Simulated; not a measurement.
The cost of calculations on CH5GaO2Si

CH5GaO2Si has 10 atoms, and is taken here as neutral and with spin multiplicity 1. A run at the CCSD(T)/def2-TZVPP level (253 basis functions) finished in 60 s, on 4 threads of an AMD EPYC 9R05.

Neighbour distances include: Ga–Si 2.76 Å, Ga–O 1.86 to 2.16 Å, Ga–C 1.95 Å, Si–O 1.73 Å. Single points, run with an electronic-structure code. Each one ran with 4 threads of an AMD EPYC 9R05.

Method     Basis                       Energy (hartree)  Correlation energy (hartree)  HOMO–LUMO gap (eV)  Dipole (D)  Wall time  Notes
LDA        def2-TZVPP (253 functions)  −2400.37673       –                             3.26                –           0.55 s
revPBE-D4  def2-TZVPP (253 functions)  −2405.76541       –                             3.31                –           0.80 s
B97M-V     def2-TZVPP (253 functions)  −2405.51790       –                             3.64                –           2.7 s
r²SCAN-D4  def2-TZVPP (253 functions)  −2405.87598       –                             3.75                2.37        1.8 s      also forces
HSE06-D4   def2-TZVPP (253 functions)  −2405.40897       –                             4.37                –           1.5 s
PBE0-D4    def2-TZVPP (253 functions)  −2405.42539       –                             5.13                –           1.4 s
ωB97X-V    def2-TZVPP (253 functions)  −2405.71646       –                             9.20                –           3.0 s
B2PLYP     def2-TZVPP (253 functions)  −2405.38589       –                             –                   –           2.3 s      17 frozen orbitals
MP2        def2-QZVPP (480 functions)  −2404.13477       −1.30920                      –                   –           10 s       17 frozen orbitals
RPA@PBE    def2-TZVPP (253 functions)  −2404.26164       −1.58432                      –                   –           2.0 s      17 frozen orbitals
CCSD(T)    def2-TZVPP (253 functions)  −2403.83023       −1.06315                      –                   –           60 s       17 frozen orbitals

With matching settings and hardware, B2PLYP/def2-TZVPP took about 0.85 times as long as B97M-V/def2-TZVPP, RPA@PBE/def2-TZVPP about 0.76 times and CCSD(T)/def2-TZVPP about 22 times. A ratio under one can come from fewer iterations or a quieter host. No ratio to B97M-V/def2-TZVPP is drawn for MP2/def2-QZVPP, since the runs differ in settings.

The CCSD(T)/def2-TZVPP run was launched with:
    dft run in.yaml --threads 4 --pin off --events-out ev --progress --plain --max-ram 10444MiB

Times are wall-clock times, each measured once on a host shared with other jobs, which makes it rough. The program was a development build of December 2026, and later builds may differ in speed. Unless noted, its times include a search for a lower state from other starts. The results hold for the settings shown, and need not be converged.
